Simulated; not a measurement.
GaAlN2H2: results and run times by method

GaAlN2H2 has 6 atoms, and is taken here as neutral and with spin multiplicity 1. A run at the r²SCAN-D4/def2-SVP level (88 basis functions) finished in 1.0 s, on 2 threads of an Intel Xeon Platinum 8375C (Ice Lake). Every run below took under ten seconds.

Neighbour distances: Ga–N 2.09 Å, Al–N 1.89 to 1.90 Å, N–N 1.28 Å, Al–H 1.53 Å. Single points, run with an electronic-structure code. Hardware for each run: 2 threads of an Intel Xeon Platinum 8375C (Ice Lake).

Method     Basis                    Energy (hartree)  HOMO–LUMO gap (eV)  Wall time  Notes
r²SCAN-D4  def2-SVP (88 functions)  −2277.45752       2.32                1.0 s      no search from other starts
HF         STO-3G (39 functions)    −2248.49442       –                   0.95 s

No cost ratio is given, since the runs differ in settings.

The r²SCAN-D4/def2-SVP run was launched with:
    dft run input.yaml --threads 2 --pin off --max-ram 4350MiB --events-out events.jsonl --progress --plain --runs-dir runs

Each time is the wall time of a single run on a shared host, where other jobs can slow it. The times of the program are those of a development build of December 2026. Unless noted, its times include a search for a lower state from other starts. The results hold for the settings shown, and need not be converged.
